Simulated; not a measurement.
# Zn48O49 at 2 levels of theory: results, times and hardware

The system is a supercell of composition Zn48O49 with a charge of +1 per cell. A run at the HSE06 level (97 atoms, 1×1×1 shifted k mesh) needed 93 s, on one NVIDIA GB200 GPU and 8 threads of an Arm Neoverse V2. Every run below took under five minutes.

Cell: 97 atoms, edges of 9.690, 11.189 and 10.429 Å, angles of 90°, 11.66 Å³ per atom. Single point with forces, populations and analysis of states, run with an electronic-structure code. Settings: plane waves to 420 eV with PAW; a 1×1×1 shifted k mesh; spin-polarised; symmetry off. HSE06 took 93 s on one NVIDIA GB200 GPU and 8 threads of an Arm Neoverse V2. Result: gap 0.68 eV, largest force 2.805 eV/Å, net moment 1.00 μB.

The forces show that the atoms are well away from equilibrium.

Starting cell: 97 atoms, edges of 9.690, 11.189 and 10.429 Å, angles of 90°, 11.66 Å³ per atom. Its atoms' positions may differ from those above. Relaxation of the atoms, computed with an electronic-structure code. Further output: populations. Settings: plane waves to 420 eV with PAW; a 1×1×1 shifted k mesh; spin-polarised; symmetry off. PBEsol took 18 s on one NVIDIA GB200 GPU and 8 threads of an Arm Neoverse V2. Result: gap 0.04 eV, net moment 0.87 μB.

The HSE06 run was launched with `dft run in.yaml --threads 8 --pin off --max-ram 118750MiB --runs-dir r --events-out ev --progress --plain --backend cuda --devices 0, --max-vram 170GiB`.

Each time is the wall time of a single run on a shared host, where other jobs can slow it. Other jobs may have used the GPU too. The program was a development build of December 2026, and later builds may differ in speed. With spin, its times can include a search for a lower state. Gaps lie between the cell's highest filled and lowest empty level on the k mesh. Results belong to these settings; their convergence is not shown here.
